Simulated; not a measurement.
# CHF3OSi: results and run times by method

CHF3OSi (SMILES O=C[Si](F)(F)F) has 7 atoms, and is taken here as neutral and with spin multiplicity 3, which need not be its ground state. A run at the PBE0/def2-TZVPD level (249 basis functions) needed 45 s, on 1 thread of an AMD EPYC (Zen 3). Every run below took under a minute.

Neighbour distances: Si–F 1.59 to 1.60 Å, Si–C 1.91 Å, C–O 1.20 Å, C–H 1.12 Å. Single point, run with an electronic-structure code. Settings: def2-TZVPD (249 functions); unrestricted. PBE0 took 45 s on 1 thread of an AMD EPYC (Zen 3). Result: energy −702.70962 hartree.

Another geometry was used too. Neighbour distances: Si–F 1.58 Å, Si–C 1.91 Å, C–O 1.20 Å, C–H 1.11 Å. Single point, run with an electronic-structure code. Settings: def2-SVP (93 functions); unrestricted; no search from other starts. r²SCAN-D4 took 9.9 s on 1 thread of an AMD EPYC (Zen 3). Result: energy −702.40270 hartree.

The PBE0/def2-TZVPD run was launched with `dft run input.yaml --threads 1 --pin off --max-ram 2610MiB --events-out events.jsonl --progress --plain --runs-dir runs`.

Each time is the wall time of a single run on a host shared with other jobs, which makes it rough. The times of the program are those of a development build of December 2026. Unless noted, its times include a search for a lower state from other starts. The results hold for the settings shown, and need not be converged.
